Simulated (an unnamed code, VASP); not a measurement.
# The cost of calculations on Li16Nb16AgO48

The system is a supercell of composition Li16Nb16AgO48 with a charge of +1 per cell. A run at the HSE06 level (81 atoms, 1×1×1 k mesh) took 1.7 min in the unnamed code, on 8 threads of an AMD EPYC 7R43 (Zen 3), building on an earlier run.

Cell: 81 atoms, edges of 11.101 Å, angles of 55.7°, 10.76 Å³ per atom. Single points with forces, computed with the unnamed code. Settings: no spin polarisation. Hardware for each run: 8 threads of an AMD EPYC 7R43 (Zen 3).

| Method | Basis | k mesh | Gap (eV) | Largest force (eV/Å) | Wall time | Notes |
| --- | --- | --- | --- | --- | --- | --- |
| PBE | PAW (an earlier set), 420 eV | 2×2×2 shifted | 2.75 | 0.184 | 56 s | started from an earlier run; also populations and analysis of states |
| r²SCAN | PAW (an earlier set), 500 eV | 1×1×1 | 3.07 | 0.186 | 19 s |  |
| HSE06 | PAW (an earlier set), 420 eV | 1×1×1 | 4.16 | 0.497 | 1.7 min | started from an earlier run; also populations and analysis of states |

No ratio to PBE is drawn for r²SCAN or HSE06, since the runs differ in settings.

The cell is the same as above. Single points with forces and stress, computed with VASP 6.6.1. Settings: a 1×1×1 k mesh; no spin polarisation.

| Method | Basis | Largest force (eV/Å) | Hardware | Notes |
| --- | --- | --- | --- | --- |
| PBE | PAW (Ag, Li_sv, Nb_sv, O), 650 eV | 0.042 | 1 MPI rank, Intel Xeon |  |
| r²SCAN | PAW (Ag, Li_sv, Nb_sv, O), 720 eV | 0.163 | 1 × NVIDIA H100 + 1 MPI rank, AMD EPYC 7R13 (Zen 3) | also fields on a grid |

The HSE06 run was launched with `dft run input.yaml --threads 8 --pin off --max-ram 18841MiB --backend cpu --events-out ev --progress --plain --runs-dir out`.

Each time is the wall time of a single run on a host shared with other jobs, which makes it rough. The unnamed code was a development build of December 2026, and later builds may differ in speed. Gaps lie between the cell's highest filled and lowest empty level on the k mesh. The 1×1×1 mesh is coarse, and a denser one would cost more. Results belong to these settings; their convergence is not shown here.
